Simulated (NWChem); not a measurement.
# C2H4OS: results and run times by method

C2H4OS (SMILES C=C[SH]=O) has 8 atoms, and is taken here as neutral and with spin multiplicity 1. A run at the PBE0/def2-SVP level (80 basis functions) needed 25 s in NWChem, on 1 thread of an Intel Xeon 6975P-C (Granite Rapids).

Neighbour distances include: S–O 1.46 Å, C–S 1.82 Å, C–C 1.32 Å, S–H 1.42 Å. Single points with forces, run with NWChem 7.3.0. Settings: def2-SVP (80 functions). Each one ran with 1 thread of an Intel Xeon 6975P-C (Granite Rapids).
- HF: 9.0 s; energy −550.09270 hartree, HOMO–LUMO gap 13.28 eV, dipole 4.48 D
- PBE0: 25 s; energy −551.37022 hartree, HOMO–LUMO gap 6.11 eV, dipole 3.68 D

No cost ratio is given, since the runs differ in settings.

The PBE0 run was launched with `nwchem calc.nw > calc.out`.

Each time is the wall time of a single run on a host shared with other jobs, which makes it rough. Results belong to these settings; their convergence is not shown here.
